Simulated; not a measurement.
# What PBE and CCSD(T) cost for PdAg2

PdAg2 has 3 atoms, and is taken here with a charge of −1 and with spin multiplicity 4, which need not be its ground state. A run at the CCSD(T)/def2-TZVPD level (120 basis functions) needed 95 s, on 4 threads of an Arm Neoverse V1, building on an earlier run. Every run below took under five minutes.

Neighbour distances: Ag–Ag 2.76 Å, Pd–Ag 2.75 Å. Single points, run with an electronic-structure code. Settings: unrestricted; no search from other starts. Hardware for each run: 4 threads of an Arm Neoverse V1.

| Method | Basis | Energy (hartree) | Correlation energy (hartree) | Wall time | Notes |
| --- | --- | --- | --- | --- | --- |
| PBE-D4 | def2-TZVPD (120 functions) | −421.98816 | – | 6.0 s | core potential; started from an earlier run |
| r²SCAN-D4 | def2-TZVPD (120 functions) | −422.07706 | – | 16 s | core potential; started from an earlier run |
| HF | STO-3G (81 functions) | −15182.44441 | – | 34 s |  |
| B3LYP-D4 | def2-TZVPD (120 functions) | −422.09504 | – | 7.5 s | core potential; started from an earlier run |
| r²SCAN0-D4 | def2-TZVPD (120 functions) | −421.94439 | – | 13 s | core potential; started from an earlier run |
| ωB97M-V | def2-TZVPD (120 functions) | −421.69704 | – | 41 s | core potential; started from an earlier run |
| PBE-QIDH | def2-TZVPD (120 functions) | −421.51187 | – | 7.5 s | no frozen orbitals; core potential; started from an earlier run |
| RPA@PBE | def2-TZVPD (120 functions) | −421.13129 | −1.91540 | 5.5 s | no frozen orbitals; core potential; started from an earlier run |
| CCSD(T) | def2-TZVPD (120 functions) | −420.69647 | −1.38700 | 95 s | no frozen orbitals; core potential; started from an earlier run |

No ratio to PBE-D4/def2-TZVPD is drawn for the higher levels, because of different settings or a start from an earlier run. The highest filled level lies above zero in at least one run, where the extra charge is then held only by the finite basis. ⟨S²⟩ of the unrestricted determinant reaches 5.57, against 3.75 for a pure spin state.

The CCSD(T)/def2-TZVPD run was launched with `dft run in.yaml --threads 4 --pin off --events-out ev --progress --plain --max-ram 3916MiB`.

Times are wall-clock times, each measured once on a shared host, where other jobs can slow it. The program was a development build of December 2026, and later builds may differ in speed. The results hold for the settings shown, and need not be converged.
